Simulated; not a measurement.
# What HF and r²SCAN cost for C7H7N2

C7H7N2 (SMILES C[n+]1ccc(C#N)cc1) has 16 atoms, and is taken here with a charge of +1 and with spin multiplicity 1. A run at the r²SCAN-D4/def2-SVP level (161 basis functions) needed 2.4 s, on 4 threads of an Arm Neoverse V1. Every run below took under ten seconds.

Neighbour distances: C–N 1.14 to 1.44 Å, C–C 1.38 to 1.42 Å, C–H 1.08 to 1.09 Å. Single points, run with an electronic-structure code. Hardware for each run: 4 threads of an Arm Neoverse V1.

| Method | Basis | Energy (hartree) | Wall time | Notes |
| --- | --- | --- | --- | --- |
| r²SCAN-D4 | def2-SVP (161 functions) | −379.68742 | 2.4 s | no search from other starts |
| HF | STO-3G (52 functions) | −373.19269 | 0.24 s |  |

No cost ratio is given, since the runs differ in settings.

The r²SCAN-D4/def2-SVP run was launched with `dft run input.yaml --threads 4 --pin off --max-ram 7830MiB --events-out events.jsonl --progress --plain --runs-dir runs`.

Each time is the wall time of a single run on a shared host, where other jobs can slow it. The program was a development build of December 2026, and later builds may differ in speed. Unless noted, its times include a search for a lower state from other starts. Results belong to these settings; their convergence is not shown here.
